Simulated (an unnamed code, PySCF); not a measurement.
What r²SCAN and CCSD(T) cost for C5H6OS2

C5H6OS2 (SMILES CCc1csc(=S)o1) has 14 atoms, and is taken here as neutral and with spin multiplicity 1. A run at the CCSD(T)/def2-SVP level (150 basis functions) needed 43 s in the unnamed code, on 4 threads of an Arm Neoverse V1.

Neighbour distances: C–S 1.63 to 1.78 Å, C–O 1.38 Å, C–C 1.36 to 1.53 Å, C–H 1.10 to 1.11 Å. Single points, run with the unnamed code. Each run used 4 threads of an Arm Neoverse V1.

Method   Basis                       Energy (hartree)  Correlation energy (hartree)  Wall time  Notes
MP2      def2-TZVPP (354 functions)  −1064.24085       −1.39196                      17 s       16 frozen orbitals
CCSD(T)  def2-SVP (150 functions)    −1063.48494       −1.22046                      43 s       16 frozen orbitals

No ratio is drawn from the two times, since the runs differ in settings.

Another geometry was used too. Neighbour distances: C–S 1.62 to 1.77 Å, C–O 1.33 to 1.36 Å, C–C 1.34 to 1.53 Å, C–H 1.07 to 1.09 Å. NMR calculation with field gradients, computed with PySCF 2.14.0 (with in-house routines). Settings: pcSseg-1 (180 functions); density fitting; PBE0. Result: mean C shielding 81.0 ppm, mean H shielding 29.28 ppm, HOMO–LUMO gap 5.03 eV.

Another geometry was used too. Neighbour distances: C–S 1.62 to 1.77 Å, C–O 1.33 to 1.36 Å, C–C 1.34 to 1.52 Å, C–H 1.07 to 1.09 Å. Single point, computed with the unnamed code. Settings: def2-SVP (150 functions); no search from other starts. r²SCAN-D4 took 2.4 s on 4 threads of an Arm Neoverse V1. Result: energy −1065.08887 hartree.

The CCSD(T)/def2-SVP run was launched with:
    dft run input.yaml --threads 4 --pin off --max-ram 7830MiB --events-out events.jsonl --progress --plain --runs-dir runs

Times are wall-clock times, each measured once on a shared host, where other jobs can slow it. The times of the unnamed code are those of a development build of December 2026. Unless noted, its times include a search for a lower state from other starts. Results belong to these settings; their convergence is not shown here.
